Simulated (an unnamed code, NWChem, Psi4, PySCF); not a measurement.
# The cost of calculations on F2

F2 (SMILES FF) has 2 atoms, and is taken here as neutral and with spin multiplicity 3, which need not be its ground state. A run at the CCSD(T)/cc-pVTZ level (60 basis functions) took 6.3 s in the unnamed code, on 1 thread of an Intel Xeon Platinum 8488C (Sapphire Rapids).

Neighbour distances: F–F 1.38 Å. Single points, computed with the unnamed code. Settings: unrestricted.

| Method | Basis | Energy (hartree) | Correlation energy (hartree) | Wall time | Hardware | Notes |
| --- | --- | --- | --- | --- | --- | --- |
| PBE | cc-pVTZ (60 functions) | −199.28139 | – | 1.9 s | 1 thread, Intel Xeon Platinum 8488C (Sapphire Rapids) |  |
| SVWN5 | cc-pVTZ (60 functions) | −198.19923 | – | 1.7 s | 1 thread, Intel Xeon Platinum 8488C (Sapphire Rapids) |  |
| r²SCAN | cc-pVTZ (60 functions) | −199.38211 | – | 4.5 s | 1 thread, Intel Xeon Platinum 8488C (Sapphire Rapids) |  |
| HF | cc-pVTZ (60 functions) | −198.64638 | – | 1.5 s | 1 thread, Intel Xeon Platinum 8488C (Sapphire Rapids) |  |
| HSE06 | cc-pVTZ (60 functions) | −199.26007 | – | 2.4 s | 1 thread, Intel Xeon Platinum 8488C (Sapphire Rapids) |  |
| PBE0 | cc-pVTZ (60 functions) | −199.26759 | – | 2.0 s | 1 thread, Intel Xeon Platinum 8488C (Sapphire Rapids) |  |
| ωB97M-V | cc-pVTZ (60 functions) | −199.40091 | – | 8.1 s | 1 thread, Intel Xeon Platinum 8488C (Sapphire Rapids) |  |
| B2PLYP | cc-pVTZ (60 functions) | −199.34751 | – | 3.3 s | 1 thread, Intel Xeon Platinum 8488C (Sapphire Rapids) | 2 frozen orbitals |
| MP2 | cc-pVTZ (60 functions) | −199.09691 | −0.45053 | 2.6 s | 1 thread, Intel Xeon Platinum 8488C (Sapphire Rapids) | 2 frozen orbitals |
| RPA@PBE | cc-pVTZ (60 functions) | −199.37548 | −0.76753 | 2.4 s | 1 thread, Intel Xeon Platinum 8488C (Sapphire Rapids) | 2 frozen orbitals |
| CCSD(T) | cc-pVTZ (60 functions) | −199.14894 | −0.50256 | 6.3 s | 1 thread, Intel Xeon Platinum 8488C (Sapphire Rapids) | 2 frozen orbitals |
| CCSDT | STO-3G (10 functions) | −195.86591 | −0.04466 | 0.22 s | 1 thread, Arm Neoverse V2 | 2 frozen orbitals |
| CCSDT(Q) | STO-3G (10 functions) | −195.86591 | −0.04466 | 0.26 s | 1 thread, Arm Neoverse V2 | 2 frozen orbitals |
| CCSDTQ | STO-3G (10 functions) | −195.86591 | −0.04466 | 0.87 s | 1 thread, Arm Neoverse V2 | 2 frozen orbitals |

No ratio to PBE/cc-pVTZ is drawn for the higher levels, because of different hardware or settings or searches for a lower state. MP2/cc-pVTZ gives 90 % of the correlation energy of CCSD(T)/cc-pVTZ. The T1 diagnostic reaches 0.087, so coupled cluster is less dependable here than usual.

The geometry is the same as above. Single points, computed with Psi4 1.11. Settings: cc-pVTZ (60 functions); unrestricted.

| Method | Energy (hartree) | Correlation energy (hartree) | Hardware | Notes |
| --- | --- | --- | --- | --- |
| PBE | −199.28139 | – | 1 thread, Intel Xeon Platinum 8259CL (Cascade Lake) | also forces |
| M06-L | −199.42188 | – | 1 thread, Intel Xeon Platinum 8259CL (Cascade Lake) | also forces |
| HF | −198.63594 | – | 1 thread, Intel Xeon Platinum 8259CL (Cascade Lake) | also forces |
| PBE0 | −199.26759 | – | 1 thread, Intel Xeon Platinum 8259CL (Cascade Lake) |  |
| DSD-PBEP86 | −199.19100 | – | 1 thread, Intel Xeon 6975P-C (Granite Rapids) | 2 frozen orbitals; density fitting for correlation |
| MP2 | −199.12628 | −0.49034 | 1 thread, Intel Xeon Platinum 8259CL (Cascade Lake) | 2 frozen orbitals |
| MP3 | −199.12848 | −0.49253 | 1 thread, Intel Xeon 6975P-C (Granite Rapids) | 2 frozen orbitals |
| CCSD(T) | −199.15067 | −0.51473 | 1 thread, Intel Xeon Platinum 8259CL (Cascade Lake) | 2 frozen orbitals |

MP2 gives 95 % of the correlation energy of CCSD(T).

The geometry is the same as above. Single points, run with NWChem 7.3.0. Settings: cc-pVTZ (60 functions); unrestricted.

| Method | Energy (hartree) | Correlation energy (hartree) | Hardware | Notes |
| --- | --- | --- | --- | --- |
| PBE | −199.28139 | – | 1 thread, Intel Xeon Platinum 8259CL (Cascade Lake) |  |
| r²SCAN | −199.38211 | – | 1 thread, Intel Xeon Platinum 8259CL (Cascade Lake) |  |
| HF | −198.63594 | – | 1 thread, Intel Xeon Platinum 8375C (Ice Lake) |  |
| PBE0 | −199.26759 | – | 1 thread, Intel Xeon Platinum 8259CL (Cascade Lake) |  |
| B2PLYP | −199.34751 | – | 1 thread, Intel Xeon Platinum 8259CL (Cascade Lake) | 2 frozen orbitals |
| MP2 | −199.12628 | −0.49034 | 1 thread, Intel Xeon Platinum 8375C (Ice Lake) | 2 frozen orbitals |
| MP3 | −199.12848 | −0.49253 | 1 thread, Intel Xeon Platinum 8259CL (Cascade Lake) | 2 frozen orbitals |
| CCSD(T) | −199.15067 | −0.51473 | 1 thread, Intel Xeon Platinum 8259CL (Cascade Lake) | 2 frozen orbitals |

MP2 gives 95 % of the correlation energy of CCSD(T).

The geometry is the same as above. Single points, computed with PySCF 2.14.0. Settings: cc-pVTZ (60 functions); unrestricted. Each one ran with 1 thread of an Arm Neoverse V2.

| Method | Energy (hartree) | Correlation energy (hartree) | Notes |
| --- | --- | --- | --- |
| PBE | −199.28139 | – |  |
| r²SCAN | −199.38211 | – |  |
| PBE0 | −199.26759 | – |  |
| B2PLYP | −199.34751 | – | 2 frozen orbitals |
| CCSD(T) | −199.15067 | −0.51473 | 2 frozen orbitals |

The CCSD(T)/cc-pVTZ (unnamed code) run was launched with `dft run run.yaml --threads 1 --pin off --max-ram 3480MiB --events-out events.jsonl --progress --plain --runs-dir runs`.

Times are wall-clock times, each measured once on a shared host, where other jobs can slow it. The unnamed code was a development build of December 2026, and later builds may differ in speed. Unless noted, its times include a search for a lower state from other starts. Results belong to these settings; their convergence is not shown here.
